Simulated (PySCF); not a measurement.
# The cost of calculations on C3H3O2Y

C3H3O2Y has 9 atoms, and is taken here with a charge of +2 and with spin multiplicity 1. A run at the ωB97X level (116 basis functions) took 9.2 s in PySCF, on 2 threads of an Intel Xeon Platinum 8488C (Sapphire Rapids), building on an earlier run.

Neighbour distances include: Y–O 2.02 Å, Y–C 3.10 Å, C–O 1.30 Å, C–C 1.39 Å. Single points with forces, run with PySCF 2.14.0. Settings: Y def2-SVP with ECP28, O def2-SVP, C def2-SVP, H def2-SVP (116 functions); density fitting; started from an earlier run. Hardware for each run: 2 threads of an Intel Xeon Platinum 8488C (Sapphire Rapids).

| Method | Energy (hartree) | HOMO–LUMO gap (eV) | Wall time |
| --- | --- | --- | --- |
| PBE | −303.83280 | 2.65 | 8.8 s |
| ωB97X | −304.05599 | 8.86 | 9.2 s |

No cost ratio is given, because of a start from an earlier run.

The ωB97X run was launched with `OMP_NUM_THREADS=2 python run.py`.

Each time is the wall time of a single run on a host shared with other jobs, which makes it rough. The results hold for the settings shown, and need not be converged.
